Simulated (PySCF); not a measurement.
What KT2 and PBE0 cost for C8H11P

C8H11P (SMILES C#CCP1(=C)C=C1CC) has 20 atoms, and is taken here as neutral and with spin multiplicity 1. An NMR calculation at the PBE0/pcSseg-1 level (215 basis functions) finished in 32 s in PySCF, on 1 thread of an Arm Neoverse V2.

Neighbour distances: C–P 1.66 to 1.84 Å, C–C 1.21 to 1.52 Å, C–H 1.07 to 1.10 Å. NMR calculations, computed with PySCF 2.14.0 (with in-house routines). Settings: pcSseg-1 (215 functions); density fitting. Each run used 1 thread of an Arm Neoverse V2.

Method  Mean C shielding (ppm)  Mean H shielding (ppm)  HOMO–LUMO gap (eV)  Wall time  Notes
KT2     119.7                   28.95                   2.85                47 s
PBE0    116.8                   29.07                   4.94                32 s       continuum solvent, cyclohexane

No ratio is drawn from the two times, since the runs differ in settings.

Each time is the wall time of a single run on a shared host, where other jobs can slow it. Results belong to these settings; their convergence is not shown here.
